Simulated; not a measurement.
Timings for CH8Si: PBE and PBE0

CH8Si has 10 atoms, and is taken here as neutral and with spin multiplicity 1. A geometry optimisation at the PBE0/def2-SVP level (72 basis functions) took 23 s, on 1 thread of an Arm Neoverse V2. Every run below took under a minute.

Neighbour distances at the start: Si–C 1.88 Å, Si–H 1.49 to 1.50 Å, C–H 1.10 Å, H–H 0.72 Å. No bond of normal length joins CH6Si and H2, which come within 1.89 Å. Geometry optimisation, run with an electronic-structure code. Settings: def2-SVP (72 functions). PBE0 took 23 s on 1 thread of an Arm Neoverse V2. Result: energy −332.06791 hartree, dipole 0.80 D.

Neighbour distances at the start: Si–C 1.88 Å, Si–H 1.50 Å, C–H 1.10 Å, H–H 0.71 Å. No bond of normal length joins CH6Si and H2, which come within 2.16 Å. Geometry optimisation, run with an electronic-structure code. Settings: 6-31G* (50 functions). PBE-D4 took 31 s on 1 thread of an Arm Neoverse V1. Result: energy −332.12693 hartree, dipole 0.89 D.

The PBE0/def2-SVP run was launched with:
    dft run input.yaml --threads 1 --pin off --max-ram 2048MiB --backend cpu --events-out ev --progress --plain --runs-dir out

Each time is the wall time of a single run on a shared host, where other jobs can slow it. The program was a development build of December 2026, and later builds may differ in speed. Unless noted, its times include a search for a lower state from other starts. The results hold for the settings shown, and need not be converged.
